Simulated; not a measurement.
How long does r²SCAN take for CHBrLiSi?

CHBrLiSi has 5 atoms, and is taken here with a charge of +1 and with spin multiplicity 1. A run at the r²SCAN-D4/def2-SVP level (78 basis functions) finished in 7.8 s, on 1 thread of an AMD EPYC (Zen 3). Every run below took under ten seconds.

Neighbour distances include: C–Br 1.95 Å, Li–Br 2.46 Å, Si–C 1.78 Å, Li–Si 2.68 Å. Single points, computed with an electronic-structure code. Each run used 1 thread of an AMD EPYC (Zen 3).

Method     Basis                    Energy (hartree)  Wall time  Notes
r²SCAN-D4  def2-SVP (78 functions)  −2909.07689       7.8 s      no search from other starts
HF         STO-3G (38 functions)    −2875.40830       1.1 s

No ratio is drawn from the two times, since the runs differ in settings. A busy host probably lengthened the run of r²SCAN-D4/def2-SVP.

The r²SCAN-D4/def2-SVP run was launched with:
    dft run input.yaml --threads 1 --pin off --max-ram 2610MiB --events-out events.jsonl --progress --plain --runs-dir runs

Times are wall-clock times, each measured once on a shared host, where other jobs can slow it. The times of the program are those of a development build of December 2026. Unless noted, its times include a search for a lower state from other starts. Results belong to these settings; their convergence is not shown here.
